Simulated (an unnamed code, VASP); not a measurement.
# How long does HSE06 take for Mg2C3?

The system is a crystal of composition Mg2C3. A run at the HSE06 level (5 atoms, 4×4×4 k mesh) took 8.5 s in the unnamed code, on 4 threads of an Arm Neoverse V2.

Starting cell: 5 atoms, space group C2/m, edges of 3.370, 3.370 and 4.987 Å, angles of 100.2°, 100.2° and 88.4°, 10.97 Å³ per atom. Relaxations of cell and atoms, run with VASP 6.6.1. Settings: plane waves to 600 eV with PAW (C, Mg); no spin polarisation.

| Method | k mesh | Relaxed volume (Å³/atom) | Gap (eV) |
| --- | --- | --- | --- |
| PBE | 6×6×4 | 10.99 | 1.75 |
| PBEsol | 8×8×6 | 10.76 | 1.70 |
| r²SCAN | 6×6×4 | 10.78 | 2.04 |

The cell relaxes to 10.78 Å³ per atom with r²SCAN, against 10.99 with PBE.

Another cell: 5 atoms, space group C2/m, edges of 3.358, 3.358 and 5.024 Å, angles of 100.2°, 100.2° and 88.5°, 10.97 Å³ per atom. Single points with forces, stress and populations, computed with the unnamed code. Settings: plane waves to 420 eV with PAW; a 4×4×4 k mesh; no spin polarisation. Each one ran with 4 threads of an Arm Neoverse V2.

| Method | Gap (eV) | Pressure (GPa) | Largest force (eV/Å) | Wall time | Notes |
| --- | --- | --- | --- | --- | --- |
| PBE | 1.66 | 0.5 | 0.026 | 0.54 s | also fields on a grid |
| HSE06 | 2.38 | −3.0 | 0.645 | 8.5 s | also DOS |

No cost ratio is given, since the runs differ in settings. The gap is 0.72 eV wider with HSE06 than with PBE.

The HSE06 run was launched with `dft run input.yaml --threads 4 --pin off --max-ram 8192MiB --backend cpu --events-out ev --progress --plain --runs-dir out`.

Times are wall-clock times, each measured once on a shared host, where other jobs can slow it. The times of the unnamed code are those of a development build of December 2026. Gaps are read on the k mesh, which can miss the band edges. The results hold for the settings shown, and need not be converged.
